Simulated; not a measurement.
# Si127C: results and run times by method

The system is a supercell of composition Si127C with a charge of +1 per cell. A run at the HSE06 level (128 atoms, 1×1×1 shifted k mesh) needed 1.9 min, on one NVIDIA H100 GPU and 4 threads of an AMD EPYC 7R13 (Zen 3), building on an earlier run.

Cell: 128 atoms, edges of 15.471 Å, angles of 60°, 20.46 Å³ per atom. Single points with forces, run with an electronic-structure code. Settings: spin-polarised; total moment held. Hardware for each run: one NVIDIA H100 GPU and 4 threads of an AMD EPYC 7R13 (Zen 3).
- PBE (plane waves to 420 eV with PAW (an earlier set); 2×2×2 shifted mesh; started from an earlier run; also populations, field gradients and analysis of states): 59 s; no gap, largest force 0.083 eV/Å, net moment 1.00 μB
- r²SCAN (plane waves to 500 eV with PAW (an earlier set); 2×2×2 shifted mesh): 15 s; no gap, largest force 0.088 eV/Å, net moment 1.00 μB
- HSE06 (plane waves to 420 eV with PAW (an earlier set); 1×1×1 shifted mesh; started from an earlier run; also populations, field gradients and analysis of states): 1.9 min; largest force 0.039 eV/Å

No ratio to PBE is drawn for r²SCAN or HSE06, since the runs differ in settings. At one k point in this cell, the results of HSE06 may be off.

Each time is the wall time of a single run on a shared host, where other jobs can slow it. Other jobs may have used the GPU too. The times of the program are those of a development build of December 2026. With spin, its times can include a search for a lower state. The results hold for the settings shown, and need not be converged.
